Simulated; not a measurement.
# What PBE and PBE0 cost for Al12P10F6

Al12P10F6 has 28 atoms, and is taken here as neutral and with spin multiplicity 3, which need not be its ground state. A run at the PBE0-D4/def2-SVP level (480 basis functions) needed 21 s, on one NVIDIA H100 GPU and 2 threads of an AMD EPYC 7R13 (Zen 3).

Neighbour distances: Al–P 2.26 to 2.60 Å, Al–Al 2.60 to 2.97 Å, Al–F 1.68 to 1.92 Å. Single points, computed with an electronic-structure code. Settings: def2-SVP (480 functions); unrestricted; no search from other starts; density fitting. Hardware for each run: one NVIDIA H100 GPU and 2 threads of an AMD EPYC 7R13 (Zen 3).
- PBE-D4 (started from an earlier run): 10 s; energy −6916.93810 hartree
- PBE0-D4: 21 s; energy −6917.47738 hartree

No ratio is drawn from the two times, since the runs differ in settings.

The PBE0-D4 run was launched with `dft run in.yaml --threads 2 --pin off --events-out ev --progress --plain --max-ram 32768MiB --backend cuda --devices 0, --max-vram 18GiB`.

Each time is the wall time of a single run on a host shared with other jobs, which makes it rough. Other jobs may have used the GPU too. The program was a development build of December 2026, and later builds may differ in speed. The results hold for the settings shown, and need not be converged.
